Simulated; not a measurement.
CH7NSi: results and run times by method

CH7NSi (SMILES C[NH2+][SiH2]) has 10 atoms, and is taken here with a charge of +1 and with spin multiplicity 2. A run at the CCSD(T)/def2-SVP level (81 basis functions) took 4.2 s, on 2 threads of an Intel Xeon Platinum 8375C (Ice Lake).

Neighbour distances include: Si–N 1.91 Å, C–N 1.50 Å, Si–H 1.49 Å, N–H 1.03 Å. Single points, run with an electronic-structure code. Settings: unrestricted. Hardware for each run: 2 threads of an Intel Xeon Platinum 8375C (Ice Lake).

Method   Basis                       Energy (hartree)  Correlation energy (hartree)  Wall time  Notes
MP2      def2-TZVPP (202 functions)  −385.61139        −0.49059                      2.8 s      7 frozen orbitals
CCSD(T)  def2-SVP (81 functions)     −385.36651        −0.45744                      4.2 s      7 frozen orbitals

No ratio is drawn from the two times, since the runs differ in settings.

Another geometry was used too. Neighbour distances include: Si–N 1.93 Å, C–N 1.48 Å, Si–H 1.45 Å, N–H 1.02 Å. Single point, computed with an electronic-structure code. Settings: def2-SVP (81 functions); unrestricted; no search from other starts. r²SCAN-D4 took 1.5 s on 2 threads of an Intel Xeon Platinum 8375C (Ice Lake). Result: energy −386.01707 hartree.

The CCSD(T)/def2-SVP run was launched with:
    dft run input.yaml --threads 2 --pin off --max-ram 4350MiB --events-out events.jsonl --progress --plain --runs-dir runs

Each time is the wall time of a single run on a host shared with other jobs, which makes it rough. The times of the program are those of a development build of December 2026. Unless noted, its times include a search for a lower state from other starts. The results hold for the settings shown, and need not be converged.
